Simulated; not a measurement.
How long does CCSD(T) take for BSiH7O3?

BSiH7O3 has 12 atoms, and is taken here as neutral and with spin multiplicity 1. A run at the CCSD(T)/def2-TZVPP level (264 basis functions) took 2.3 min, on 8 threads of an Arm Neoverse V1.

Neighbour distances: B–Si 2.39 Å, B–O 1.38 to 1.57 Å, Si–H 1.49 to 1.50 Å, O–H 0.96 to 1.15 Å. The geometry comes from a search for a transition state. Single points, computed with an electronic-structure code. Hardware for each run: 8 threads of an Arm Neoverse V1.

Method     Basis                       Energy (hartree)  Correlation energy (hartree)  HOMO–LUMO gap (eV)  Wall time  Notes
LDA        def2-TZVPP (264 functions)  −541.31593        –                             –                   0.95 s
PBE-D4     def2-TZVPP (264 functions)  −543.97163        –                             –                   1.4 s
B97M-V     def2-TZVPP (264 functions)  −544.26174        –                             –                   6.5 s
r²SCAN-D4  def2-TZVPP (264 functions)  −544.24600        –                             –                   2.7 s
HF         STO-3G (36 functions)       −535.53945        –                             –                   0.10 s
B3LYP-D4   def2-TZVPP (264 functions)  −544.43855        –                             –                   1.8 s
PBE0-D4    def2-TZVPP (264 functions)  −544.00209        –                             6.68                2.0 s
ωB97M-V    def2-TZVPP (264 functions)  −544.28048        –                             –                   5.5 s
B2PLYP     def2-TZVPP (264 functions)  −544.09662        –                             –                   3.8 s      9 frozen orbitals
MP2        def2-QZVPP (508 functions)  −543.52127        −1.07322                      –                   23 s       9 frozen orbitals
RPA@PBE    def2-TZVPP (264 functions)  −543.95760        −1.59687                      –                   3.9 s      9 frozen orbitals
CCSD(T)    def2-TZVPP (264 functions)  −543.49496        −1.06770                      –                   2.3 min    9 frozen orbitals

At the same numerical settings on the same kind of machine, B2PLYP/def2-TZVPP took about 2.7 times as long as PBE-D4/def2-TZVPP, RPA@PBE/def2-TZVPP about 2.8 times and CCSD(T)/def2-TZVPP about 99 times. No ratio to PBE-D4/def2-TZVPP is drawn for MP2/def2-QZVPP, since the runs differ in settings.

The CCSD(T)/def2-TZVPP run was launched with:
    dft run in.yaml --threads 8 --pin off --events-out ev --progress --plain --max-ram 19148MiB

Times are wall-clock times, each measured once on a shared host, where other jobs can slow it. The times of the program are those of a development build of December 2026. Unless noted, its times include a search for a lower state from other starts. Results belong to these settings; their convergence is not shown here.
